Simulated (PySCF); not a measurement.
# What PBE0 and B3LYP cost for C3H6AsB

C3H6AsB (SMILES [AsH2]BC1C=C1) has 11 atoms, and is taken here as neutral and with spin multiplicity 1. An NMR calculation at the B3LYP/pcSseg-1 level (139 basis functions) took 12 s in PySCF, on 1 thread of an Arm Neoverse V1.

Neighbour distances include: B–As 2.03 Å, C–C 1.28 to 1.55 Å, B–C 1.54 Å, As–H 1.52 to 1.53 Å. NMR calculation, run with PySCF 2.14.0 (with in-house routines). Settings: pcSseg-1 (139 functions); density fitting; continuum solvent, water. B3LYP took 12 s on 1 thread of an Arm Neoverse V1. Result: mean C shielding 90.4 ppm, mean H shielding 26.11 ppm, HOMO–LUMO gap 5.17 eV.

Another geometry was used too. Neighbour distances include: B–As 2.00 Å, C–C 1.29 to 1.54 Å, B–C 1.54 Å, As–H 1.50 Å. NMR calculation with field gradients, run with PySCF 2.14.0 (with in-house routines). Settings: pcSseg-1 (139 functions); density fitting. PBE0 took 13 s on 1 thread of an Arm Neoverse V1. Result: mean C shielding 101.5 ppm, mean H shielding 26.54 ppm, HOMO–LUMO gap 5.72 eV.

Each time is the wall time of a single run on a shared host, where other jobs can slow it. The results hold for the settings shown, and need not be converged.
